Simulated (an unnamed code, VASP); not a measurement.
# The cost of calculations on Sr7Ti8O24

The system is a supercell of composition Sr7Ti8O24 with a charge of −1 per cell.

Cell: 39 atoms, edges of 7.873 Å, angles of 90°, 12.51 Å³ per atom. Single points with forces, stress and populations, computed with VASP 6.6.1. Settings: a 1×1×1 k mesh; spin-polarised; total moment held.
- PBE (plane waves to 520 eV with PAW (O, Sr_sv, Ti_sv)): 4.6 min with 1 MPI rank on a virtual AMD Turin; largest force 0.121 eV/Å, net moment 1.00 μB
- r²SCANh (plane waves to 580 eV with PAW (O, Sr_sv, Ti_sv); PRECFOCK = Fast): 17 min on one NVIDIA H100 GPU and 4 MPI ranks on an AMD EPYC 7R13 (Zen 3); largest force 0.305 eV/Å, net moment 1.00 μB

No ratio is drawn from the two times, since the runs differ in hardware and settings. The time of r²SCANh includes a first step with PBE, which took 3.8 min. A busy host probably lengthened the runs of PBE and r²SCANh.

Another structure of this composition, at the start: 39 atoms, edges of 7.783 Å, angles of 90°, 12.09 Å³ per atom. Relaxation of the atoms, computed with the unnamed code. Further output: populations and analysis of states. Settings: plane waves to 420 eV with PAW; a 1×1×1 shifted k mesh; no spin polarisation; symmetry off; HSE06. Result: no gap.

At one k point in this cell, the results of HSE06 may be off.

The HSE06 run was launched with `dft run in.yaml --threads 8 --pin off --max-ram 118750MiB --runs-dir r --events-out ev --progress --plain --backend cuda --devices 0, --max-vram 170GiB`.

Each time is the wall time of a single run on a shared host, where other jobs can slow it. Other jobs may have used the GPU too. The 1×1×1 mesh is coarse, and a denser one would cost more. The results hold for the settings shown, and need not be converged.
